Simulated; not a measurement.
# BSnHOCl at 2 levels of theory: results, times and hardware

BSnHOCl has 5 atoms, and is taken here as neutral and with spin multiplicity 2. A run at the r²SCAN-D4/def2-SVP level (77 basis functions) took 7.2 s, on 1 thread of an AMD EPYC (Zen 3).

Neighbour distances include: Sn–O 2.52 Å, B–Sn 2.76 Å, B–Cl 1.63 Å, B–O 1.22 Å. Single points, run with an electronic-structure code. Settings: unrestricted. Each run used 1 thread of an AMD EPYC (Zen 3).
- r²SCAN-D4 (def2-SVP, 77 functions; no search from other starts; core potential): 7.2 s; energy −774.99105 hartree
- HF (STO-3G, 47 functions): 4.8 s; energy −6516.64941 hartree

No ratio is drawn from the two times, since the runs differ in settings.

The r²SCAN-D4/def2-SVP run was launched with `dft run input.yaml --threads 1 --pin off --max-ram 2610MiB --events-out events.jsonl --progress --plain --runs-dir runs`.

Each time is the wall time of a single run on a shared host, where other jobs can slow it. The program was a development build of December 2026, and later builds may differ in speed. Unless noted, its times include a search for a lower state from other starts. Results belong to these settings; their convergence is not shown here.
